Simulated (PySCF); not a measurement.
# Timings for C4H5FNa: CAM-B3LYP and ωB97X

C4H5FNa has 11 atoms, and is taken here with a charge of +1 and with spin multiplicity 1. A run at the ωB97X-D3(BJ)/def2-TZVP level (217 basis functions) needed 11 s in PySCF, on 1 thread of an Arm Neoverse V1. Every run below took under a minute.

Neighbour distances include: Na–F 2.19 Å, Na–C 2.85 to 3.00 Å, C–F 1.38 Å, C–C 1.31 to 1.52 Å. Single points, run with PySCF 2.14.0 (with in-house routines). Settings: density fitting. Hardware for each run: 1 thread of an Arm Neoverse V1.
- CAM-B3LYP-D3(BJ) (aug-cc-pVDZ, 187 functions): 9.9 s; energy −417.22174 hartree, HOMO–LUMO gap 8.27 eV
- ωB97X-D3(BJ) (def2-TZVP, 217 functions): 11 s; energy −417.51779 hartree, HOMO–LUMO gap 10.28 eV

No cost ratio is given, since the runs differ in settings.

Times are wall-clock times, each measured once on a host shared with other jobs, which makes it rough. Results belong to these settings; their convergence is not shown here.
